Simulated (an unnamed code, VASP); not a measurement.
# The cost of calculations on CdSnAs2

The system is a crystal of composition CdSnAs2. A relaxation of cell and atoms at the r²SCAN+rVV10 level (4 atoms, 6×6×4 k mesh) needed 13 min in VASP, with 1 MPI rank on an Intel Xeon.

Starting cell: 4 atoms, space group P4/mmm, edges of 3.980, 3.980 and 5.621 Å, angles of 90°, 22.26 Å³ per atom. Relaxation of cell and atoms, run with VASP 6.6.1. Settings: plane waves to 550 eV with PAW (As, Cd, Sn_d); a 6×6×4 k mesh; no spin polarisation. r²SCAN+rVV10 took 13 min with 1 MPI rank on an Intel Xeon. Result: relaxed volume 22.54 Å³/atom, no gap.

The time of r²SCAN+rVV10 includes a first relaxation with PBE, which took 78 s.

Starting cell: 4 atoms, space group P4/mmm, edges of 4.401, 4.401 and 5.871 Å, angles of 90°, 28.43 Å³ per atom. Relaxation of cell and atoms, run with the unnamed code. Settings: plane waves to 420 eV with PAW; a 6×6×4 k mesh; no spin polarisation; PBEsol. Result: relaxed volume 22.26 Å³/atom, no gap.

Each step of the r²SCAN+rVV10 run was launched with `mpirun -np 1 vasp_std > vasp.out`.

Each time is the wall time of a single run on a host shared with other jobs, which makes it rough. The unnamed code was a development build of December 2026. Results belong to these settings; their convergence is not shown here.
